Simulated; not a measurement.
# What r²SCAN and CCSD(T) cost for C2H8BSi

C2H8BSi (SMILES C[B+]C[SiH3]) has 12 atoms, and is taken here with a charge of +1 and with spin multiplicity 1. A run at the CCSD(T)/def2-SVP level (100 basis functions) finished in 4.8 s, on 2 threads of an Arm Neoverse V2. Every run below took under ten seconds.

Neighbour distances: Si–C 1.97 Å, B–C 1.46 to 1.48 Å, Si–H 1.48 Å, C–H 1.11 Å. Single points, run with an electronic-structure code. Hardware for each run: 2 threads of an Arm Neoverse V2.
- PBE0 (def2-TZVPD, 226 functions; also forces): 6.3 s; energy −394.86505 hartree, HOMO–LUMO gap 7.26 eV
- MP2 (def2-TZVPP, 247 functions; 8 frozen orbitals): 4.2 s; energy −394.35049 hartree, correlation energy −0.54446 hartree
- CCSD(T) (def2-SVP, 100 functions; 8 frozen orbitals): 4.8 s; energy −394.10826 hartree, correlation energy −0.52071 hartree

No ratio to PBE0/def2-TZVPD is drawn for MP2/def2-TZVPP or CCSD(T)/def2-SVP, since the runs differ in settings.

Another geometry was used too. Neighbour distances: Si–C 2.03 Å, B–C 1.44 to 1.49 Å, Si–H 1.46 Å, C–H 1.09 Å. Single point, computed with an electronic-structure code. Settings: def2-SVP (100 functions); no search from other starts. r²SCAN-D4 took 1.4 s on 2 threads of an Arm Neoverse V2. Result: energy −394.81161 hartree.

The CCSD(T)/def2-SVP run was launched with `dft run input.yaml --threads 2 --pin off --max-ram 4350MiB --events-out events.jsonl --progress --plain --runs-dir runs`.

Times are wall-clock times, each measured once on a host shared with other jobs, which makes it rough. The times of the program are those of a development build of December 2026. Unless noted, its times include a search for a lower state from other starts. Results belong to these settings; their convergence is not shown here.
